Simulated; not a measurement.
# NaCdF3 at 2 levels of theory: results, times and hardware

The system is a crystal of composition NaCdF3. A relaxation of cell and atoms at the r²SCAN+rVV10 level (10 atoms, 6×6×6 k mesh) needed 20 s, on 4 threads of an Arm Neoverse V2. Every run below took under a minute.

Starting cell: 10 atoms, space group Pm-3m, edges of 6.157 Å, angles of 60°, 16.51 Å³ per atom. Relaxation of cell and atoms, run with an electronic-structure code. Settings: plane waves to 500 eV with PAW; a 6×6×6 k mesh; no spin polarisation. r²SCAN+rVV10 took 20 s on 4 threads of an Arm Neoverse V2. Result: relaxed volume 16.35 Å³/atom, gap 3.17 eV.

Starting cell: 10 atoms, space group Fm-3m, edges of 5.853 Å, angles of 60°, 14.18 Å³ per atom. Relaxation of cell and atoms, run with an electronic-structure code. Further output: fields on a grid. Settings: plane waves to 420 eV with PAW; a 4×4×4 k mesh; no spin polarisation. PBEsol took 8.5 s on 4 threads of an Arm Neoverse V2. Result: relaxed volume 16.51 Å³/atom, gap 2.48 eV.

The r²SCAN+rVV10 run was launched with `dft run input.yaml --threads 4 --pin off --max-ram 4608MiB --backend cpu --events-out ev --progress --plain --runs-dir out`.

Times are wall-clock times, each measured once on a host shared with other jobs, which makes it rough. The program was a development build of December 2026, and later builds may differ in speed. Gaps are read on the k mesh, which can miss the band edges. Results belong to these settings; their convergence is not shown here.
